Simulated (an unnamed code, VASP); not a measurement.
# Timings for Al31GeP32: PBEsol and HSE06

The system is a supercell of composition Al31GeP32 with a charge of +1 per cell. A run at the HSE06 level (64 atoms, 1×1×1 shifted k mesh) needed 11 s in the unnamed code, on one NVIDIA GB200 GPU and 8 threads of an Arm Neoverse V2.

Cell: 64 atoms, edges of 10.940 Å, angles of 90°, 20.46 Å³ per atom. Single point with forces, populations and analysis of states, computed with the unnamed code. Settings: plane waves to 420 eV with PAW; a 1×1×1 shifted k mesh; no spin polarisation; symmetry off. HSE06 took 11 s on one NVIDIA GB200 GPU and 8 threads of an Arm Neoverse V2. Result: gap 2.78 eV, largest force 0.055 eV/Å.

The cell is the same as above. Single point with forces, stress and fields on a grid, run with VASP 6.6.1. Settings: plane waves to 410 eV with PAW (Al, Ge_d, P); a 1×1×1 shifted k mesh; no spin polarisation; symmetry off; PBEsol with 1 MPI rank on an Intel Xeon Platinum 8375C (Ice Lake). Result: largest force 0.050 eV/Å.

The HSE06 run was launched with `dft run in.yaml --threads 8 --pin off --max-ram 118750MiB --runs-dir r --events-out ev --progress --plain --backend cuda --devices 0, --max-vram 170GiB`.

Each time is the wall time of a single run on a shared host, where other jobs can slow it. Other jobs may have used the GPU too. The times of the unnamed code are those of a development build of December 2026. Gaps lie between the cell's highest filled and lowest empty level on the k mesh. The results hold for the settings shown, and need not be converged.
